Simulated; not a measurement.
# Si2H5Se at 11 levels of theory: results, times and hardware

Si2H5Se (SMILES [SiH2][Se][SiH3]) has 8 atoms, and is taken here as neutral and with spin multiplicity 2. A run at the CCSD(T)/def2-TZVPP level (202 basis functions) needed 3.5 min, on 4 threads of an Arm Neoverse V2. Every run below took under five minutes.

Neighbour distances: Si–Se 2.27 to 2.28 Å, Si–H 1.48 to 1.49 Å. Single points, computed with an electronic-structure code. Settings: unrestricted. Each one ran with 4 threads of an Arm Neoverse V2.

| Method | Basis | Energy (hartree) | Correlation energy (hartree) | Dipole (D) | Wall time | Notes |
| --- | --- | --- | --- | --- | --- | --- |
| LDA | def2-TZVPP (202 functions) | −2977.76643 | – | – | 1.4 s |  |
| revPBE-D4 | def2-TZVPP (202 functions) | −2983.25752 | – | – | 2.6 s |  |
| B97M-V | def2-TZVPP (202 functions) | −2982.96777 | – | – | 12 s |  |
| r²SCAN-D4 | def2-TZVPP (202 functions) | −2983.49458 | – | 0.77 | 7.5 s | also forces |
| HSE06-D4 | def2-TZVPP (202 functions) | −2983.02145 | – | – | 4.7 s |  |
| PBE0-D4 | def2-TZVPP (202 functions) | −2983.03241 | – | – | 4.6 s |  |
| r²SCANh-D4 | def2-TZVPP (202 functions) | −2983.48906 | – | – | 8.5 s |  |
| PBE-QIDH | def2-TZVPP (202 functions) | −2982.53682 | – | – | 6.0 s | 19 frozen orbitals |
| MP2 | def2-QZVPP (379 functions) | −2981.54363 | −0.82770 | – | 21 s | 19 frozen orbitals |
| RPA@PBE | def2-TZVPP (202 functions) | −2981.49476 | −0.89924 | – | 4.6 s | 19 frozen orbitals |
| CCSD(T) | def2-TZVPP (202 functions) | −2981.22118 | −0.57047 | – | 3.5 min | 19 frozen orbitals |

No ratio to LDA/def2-TZVPP is drawn for the higher levels, because of different settings or searches for a lower state.

The CCSD(T)/def2-TZVPP run was launched with `dft run in.yaml --threads 4 --pin off --events-out ev --progress --plain --max-ram 10444MiB`.

Each time is the wall time of a single run on a host shared with other jobs, which makes it rough. The times of the program are those of a development build of December 2026. Unless noted, its times include a search for a lower state from other starts. Results belong to these settings; their convergence is not shown here.
